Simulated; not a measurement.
# Timings for CH3BCl2: PBE, CCSD(T) and more

CH3BCl2 has 7 atoms, and is taken here as neutral and with spin multiplicity 1. A run at the CCSD(T)/def2-TZVPP level (188 basis functions) needed 58 s, on 2 threads of an Arm Neoverse V1.

Neighbour distances include: Cl–Cl 2.25 Å, B–Cl 1.79 Å, B–C 1.46 Å, C–H 1.08 to 1.09 Å. Single points, computed with an electronic-structure code. Settings: def2-TZVPP (188 functions). Each one ran with 2 threads of an Arm Neoverse V1.
- PBE-D4: 1.9 s; energy −984.66809 hartree
- r²SCAN-D4: 4.2 s; energy −985.02559 hartree
- B3LYP-D4: 2.5 s; energy −985.17065 hartree
- PBE0-D4: 2.8 s; energy −984.73371 hartree, HOMO–LUMO gap 3.21 eV
- ωB97M-V: 9.5 s; energy −985.02180 hartree
- CCSD(T) (12 frozen orbitals): 58 s; energy −983.97947 hartree, correlation energy −0.77506 hartree

With matching settings and hardware, r²SCAN-D4 took about 2.2 times as long as PBE-D4, ωB97M-V about 5.0 times and CCSD(T) about 31 times.

The CCSD(T) run was launched with `dft run in.yaml --threads 2 --pin off --events-out ev --progress --plain --max-ram 4352MiB`.

Times are wall-clock times, each measured once on a shared host, where other jobs can slow it. The program was a development build of December 2026, and later builds may differ in speed. Unless noted, its times include a search for a lower state from other starts. The results hold for the settings shown, and need not be converged.
